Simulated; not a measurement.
CH8ClNSi2: results and run times by method

CH8ClNSi2 (SMILES N[SiH2]C[SiH2]Cl) has 13 atoms, and is taken here as neutral and with spin multiplicity 1. A run at the CCSD(T)/def2-TZVPP level (300 basis functions) took 5.6 min, on 4 threads of an Arm Neoverse V1. Every run below took under ten minutes.

Neighbour distances include: Si–Cl 2.06 Å, Si–N 1.72 Å, Si–C 1.85 to 1.87 Å, Si–H 1.48 to 1.50 Å. Single points, computed with an electronic-structure code. Each one ran with 4 threads of an Arm Neoverse V1.

Method     Basis                       Energy (hartree)  Correlation energy (hartree)  HOMO–LUMO gap (eV)  Dipole (D)  Wall time  Notes
PBE-D4     def2-TZVPP (300 functions)  −1136.40940       –                             5.53                2.84        3.9 s      also forces
r²SCAN-D4  def2-TZVPP (300 functions)  −1136.88699       –                             6.28                2.90        7.5 s      also forces
PBE0-D4    def2-TZVPP (300 functions)  −1136.52125       –                             7.79                –           6.0 s
ωB97M-V    def2-TZVPP (300 functions)  −1136.90632       –                             11.71               2.86        20 s       also forces
ωB97X-V    def2-TZVPP (300 functions)  −1136.83882       –                             12.20               –           13 s
B2PLYP     def2-TZVPP (300 functions)  −1136.56713       –                             –                   –           8.5 s      17 frozen orbitals
MP2        def2-QZVPP (564 functions)  −1135.44761       −0.89551                      –                   –           45 s       17 frozen orbitals
CCSD(T)    def2-TZVPP (300 functions)  −1135.44678       −0.93063                      –                   –           5.6 min    17 frozen orbitals

On like hardware and at like settings, r²SCAN-D4/def2-TZVPP took about 1.9 times as long as PBE-D4/def2-TZVPP, and ωB97M-V/def2-TZVPP about 5.1 times. No ratio to PBE-D4/def2-TZVPP is drawn for the other higher levels, since the runs differ in settings.

The CCSD(T)/def2-TZVPP run was launched with:
    dft run in.yaml --threads 4 --pin off --events-out ev --progress --plain --max-ram 10444MiB

Each time is the wall time of a single run on a host shared with other jobs, which makes it rough. The times of the program are those of a development build of December 2026. Unless noted, its times include a search for a lower state from other starts. The results hold for the settings shown, and need not be converged.
